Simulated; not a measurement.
# Si12C12F2: results and run times by method

The system is a slab of composition Si12C12F2. A run at the HSE06 level (26 atoms, 4×4×1 k mesh) took 2.2 min, on 7 threads of an Arm Neoverse V2. Every run below took under five minutes.

Cell: 26 atoms, edges of 3.081, 3.081 and 43.799 Å, angles of 90°, 90° and 120°. Single points with forces, populations and analysis of states, run with an electronic-structure code. Settings: a 4×4×1 k mesh; no spin polarisation. Hardware for each run: 7 threads of an Arm Neoverse V2.

| Method | Basis | Gap (eV) | Largest force (eV/Å) | Wall time |
| --- | --- | --- | --- | --- |
| r²SCAN | PAW, 500 eV | 0.98 | 0.471 | 19 s |
| HSE06 | PAW, 420 eV | 1.65 | 0.459 | 2.2 min |

No cost ratio is given, since the runs differ in settings.

Times are wall-clock times, each measured once on a host shared with other jobs, which makes it rough. The times of the program are those of a development build of December 2026. Gaps lie between the cell's highest filled and lowest empty level on the k mesh. The results hold for the settings shown, and need not be converged.
